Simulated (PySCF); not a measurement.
# C6H6GeO3: results and run times by method

C6H6GeO3 (SMILES O=C1C=CC([O][GeH3])=CC1=O) has 16 atoms, and is taken here as neutral and with spin multiplicity 1. An NMR calculation at the PBE0/pcSseg-1 level (224 basis functions) needed 1.8 min in PySCF, on 1 thread of an Arm Neoverse N1. Every run below took under five minutes.

Neighbour distances include: Ge–O 1.81 Å, C–O 1.21 to 1.33 Å, C–C 1.34 to 1.55 Å, Ge–H 1.53 to 1.54 Å. NMR calculations, computed with PySCF 2.14.0 (with in-house routines). Settings: pcSseg-1 (224 functions); density fitting. Hardware for each run: 1 thread of an Arm Neoverse N1.

| Method | Mean C shielding (ppm) | Mean H shielding (ppm) | HOMO–LUMO gap (eV) | Wall time | Notes |
| --- | --- | --- | --- | --- | --- |
| CAM-B3LYP | 24.8 | 25.63 | 5.99 | 2.1 min |  |
| PBE0 | 30.7 | 25.55 | 3.67 | 1.8 min | also field gradients and a triplet excitation |

No cost ratio is given, since the runs differ in settings.

Each time is the wall time of a single run on a host shared with other jobs, which makes it rough. The results hold for the settings shown, and need not be converged.
